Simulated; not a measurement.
# ScSi23O48: results and run times by method

The system is a supercell of composition ScSi23O48 with a charge of −1 per cell. A run at the HSE06 level (72 atoms, 1×1×1 k mesh) finished in 64 s, on 8 threads of an Arm Neoverse V1, building on an earlier run. Every run below took under five minutes.

Cell: 72 atoms, edges of 10.042, 10.042 and 11.019 Å, angles of 90°, 90° and 120°, 13.36 Å³ per atom. Single points with forces, run with an electronic-structure code. Settings: a 1×1×1 k mesh; no spin polarisation. Each run used 8 threads of an Arm Neoverse V1.

| Method | Basis | Gap (eV) | Largest force (eV/Å) | Wall time | Notes |
| --- | --- | --- | --- | --- | --- |
| PBE | PAW (an earlier set), 420 eV | 5.12 | 0.017 | 3.3 s | started from an earlier run |
| r²SCAN | PAW (an earlier set), 500 eV | 5.73 | 0.467 | 11 s |  |
| HSE06 | PAW (an earlier set), 420 eV | 6.88 | 0.565 | 64 s | started from an earlier run; also populations and analysis of states |

No ratio to PBE is drawn for r²SCAN or HSE06, since the runs differ in settings. The gap is 1.76 eV wider with HSE06 than with PBE.

Another structure of this composition, at the start: 72 atoms, edges of 8.389, 8.389 and 8.036 Å, angles of 90°, 7.85 Å³ per atom. Relaxation of the atoms, run with an electronic-structure code. Further output: populations and analysis of states. Settings: plane waves to 420 eV with PAW; a 1×1×1 shifted k mesh; no spin polarisation; symmetry off. HSE06 took 12 s on one NVIDIA GB200 GPU and 8 threads of an Arm Neoverse V2. Result: gap 7.38 eV.

The HSE06 (single point) run was launched with `dft run input.yaml --threads 8 --pin off --max-ram 19783MiB --backend cpu --events-out ev --progress --plain --runs-dir out`.

Times are wall-clock times, each measured once on a host shared with other jobs, which makes it rough. Other jobs may have used the GPU too. The program was a development build of December 2026, and later builds may differ in speed. Gaps lie between the cell's highest filled and lowest empty level on the k mesh. The 1×1×1 mesh is coarse, and a denser one would cost more. The results hold for the settings shown, and need not be converged.
